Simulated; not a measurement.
Cu4: results and run times by method

Cu4 has 4 atoms, and is taken here with a charge of −1 and with spin multiplicity 2. A run at the CCSD(T)/def2-SVPD level (136 basis functions) finished in 74 s, on 4 threads of an Arm Neoverse V1, building on an earlier run. Every run below took under five minutes.

Neighbour distances: Cu–Cu 2.31 to 2.35 Å. Single points, run with an electronic-structure code. Settings: unrestricted; no search from other starts. Each run used 4 threads of an Arm Neoverse V1.

Method     Basis                       Energy (hartree)  Correlation energy (hartree)  Wall time  Notes
PBE-D4     def2-TZVPD (192 functions)  −6561.25568       –                             5.5 s      started from an earlier run
revPBE-D4  def2-TZVPD (192 functions)  −6561.82664       –                             5.5 s      started from an earlier run
r²SCAN-D4  def2-TZVPD (192 functions)  −6562.15141       –                             18 s       started from an earlier run; also forces
HF         STO-3G (72 functions)       −6481.96180       –                             10 s
PBE0-D4    def2-TZVPD (192 functions)  −6561.20592       –                             13 s       started from an earlier run
PBE-QIDH   def2-TZVPD (192 functions)  −6560.04197       –                             24 s       36 frozen orbitals; started from an earlier run
MP2        def2-TZVPD (192 functions)  −6557.50321       −1.77664                      19 s       36 frozen orbitals; started from an earlier run
RPA@PBE    def2-TZVPD (192 functions)  −6557.73484       −2.22375                      14 s       36 frozen orbitals; started from an earlier run
CCSD(T)    def2-SVPD (136 functions)   −6556.05484       −1.23804                      74 s       36 frozen orbitals; started from an earlier run

No ratio to PBE-D4/def2-TZVPD is drawn for the higher levels, because of different settings or a start from an earlier run. The highest filled level lies above zero in at least one run, where the extra charge is then held only by the finite basis. ⟨S²⟩ of the unrestricted determinant reaches 5.81, against 0.75 for a pure spin state. The T1 diagnostic reaches 0.046, so coupled cluster is less dependable here than usual.

The CCSD(T)/def2-SVPD run was launched with:
    dft run in.yaml --threads 4 --pin off --events-out ev --progress --plain --max-ram 4787MiB

Times are wall-clock times, each measured once on a shared host, where other jobs can slow it. The times of the program are those of a development build of December 2026. Results belong to these settings; their convergence is not shown here.
